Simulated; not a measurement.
# How long does CCSD(T) take for CH6NOSbSi?

CH6NOSbSi (SMILES N=[C]([SbH2])O[SiH3]) has 11 atoms, and is taken here as neutral and with spin multiplicity 1. A run at the CCSD(T)/def2-TZVPP level (269 basis functions) took 90 s, on 4 threads of an Intel Xeon 6975P-C (Granite Rapids). Every run below took under five minutes.

Neighbour distances include: C–Sb 2.17 Å, Si–O 1.67 Å, C–O 1.35 Å, C–N 1.26 Å. Single points, run with an electronic-structure code. Settings: core potential. Hardware for each run: 4 threads of an Intel Xeon 6975P-C (Granite Rapids).

| Method | Basis | Energy (hartree) | Correlation energy (hartree) | HOMO–LUMO gap (eV) | Dipole (D) | Wall time | Notes |
| --- | --- | --- | --- | --- | --- | --- | --- |
| LDA | def2-TZVPP (269 functions) | −698.61695 | – | 4.69 | – | 1.0 s |  |
| BLYP-D4 | def2-TZVPP (269 functions) | −701.43529 | – | 4.74 | – | 1.6 s |  |
| B97M-V | def2-TZVPP (269 functions) | −701.40516 | – | 5.19 | – | 4.4 s |  |
| r²SCAN-D4 | def2-TZVPP (269 functions) | −701.48980 | – | 5.22 | 1.77 | 3.2 s | also forces |
| HSE06-D4 | def2-TZVPP (269 functions) | −701.18923 | – | 5.93 | – | 2.6 s |  |
| PBE0-D4 | def2-TZVPP (269 functions) | −701.20672 | – | 6.69 | – | 2.2 s |  |
| r²SCAN0-D4 | def2-TZVPP (269 functions) | −701.42754 | – | 6.99 | – | 3.7 s |  |
| B2PLYP | def2-TZVPP (269 functions) | −701.05388 | – | – | – | 4.3 s | 12 frozen orbitals |
| MP2 | def2-TZVP (216 functions) | −699.99351 | −1.05203 | – | – | 1.0 s | 12 frozen orbitals; density fitting |
| RPA@PBE | def2-TZVPP (269 functions) | −700.55057 | −1.68349 | – | – | 4.7 s | 12 frozen orbitals |
| CCSD(T) | def2-TZVPP (269 functions) | −700.08788 | −1.14438 | – | – | 90 s | 12 frozen orbitals |

At the same numerical settings on the same kind of machine, B2PLYP/def2-TZVPP took about 4.3 times as long as LDA/def2-TZVPP, RPA@PBE/def2-TZVPP about 4.7 times and CCSD(T)/def2-TZVPP about 90 times. No ratio to LDA/def2-TZVPP is drawn for r²SCAN-D4/def2-TZVPP or MP2/def2-TZVP, since the runs differ in settings.

The CCSD(T)/def2-TZVPP run was launched with `dft run in.yaml --threads 4 --pin off --events-out ev --progress --plain --max-ram 10444MiB`.

Times are wall-clock times, each measured once on a shared host, where other jobs can slow it. The program was a development build of December 2026, and later builds may differ in speed. Unless noted, its times include a search for a lower state from other starts. The results hold for the settings shown, and need not be converged.
